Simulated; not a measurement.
# Timings for InGeSiH4: r²SCAN, CCSD(T) and more

InGeSiH4 (SMILES [SiH3][GeH+][In]) has 7 atoms, and is taken here with a charge of +1 and with spin multiplicity 1. A run at the CCSD(T)/def2-TZVP level (159 basis functions) needed 40 s, on 2 threads of an Intel Xeon Platinum 8488C (Sapphire Rapids). Every run below took under a minute.

Neighbour distances: In–Ge 3.18 Å, Ge–Si 2.44 Å, Ge–H 1.59 Å, Si–H 1.50 to 1.51 Å. Single points, run with an electronic-structure code. Settings: core potential. Hardware for each run: 2 threads of an Intel Xeon Platinum 8488C (Sapphire Rapids).

| Method | Basis | Energy (hartree) | Correlation energy (hartree) | HOMO–LUMO gap (eV) | Wall time | Notes |
| --- | --- | --- | --- | --- | --- | --- |
| PBE0 | def2-TZVPD (189 functions) | −2558.40667 | – | 3.07 | 6.0 s | also forces |
| CCSD(T) | def2-TZVP (159 functions) | −2556.27864 | −0.64662 | – | 40 s | 18 frozen orbitals |

No ratio is drawn from the two times, since the runs differ in settings.

Another geometry was used too. Neighbour distances: In–Ge 3.07 Å, Ge–Si 2.46 Å, Ge–H 1.68 Å, Si–H 1.47 Å. Single point, run with an electronic-structure code. Settings: def2-SVP (96 functions); no search from other starts; core potential. r²SCAN-D4 took 1.4 s on 2 threads of an Intel Xeon Platinum 8488C (Sapphire Rapids). Result: energy −2558.44784 hartree, HOMO–LUMO gap 1.77 eV.

The CCSD(T)/def2-TZVP run was launched with `dft run input.yaml --threads 2 --pin off --max-ram 4350MiB --events-out events.jsonl --progress --plain --runs-dir runs`.

Times are wall-clock times, each measured once on a host shared with other jobs, which makes it rough. The program was a development build of December 2026, and later builds may differ in speed. Unless noted, its times include a search for a lower state from other starts. Results belong to these settings; their convergence is not shown here.
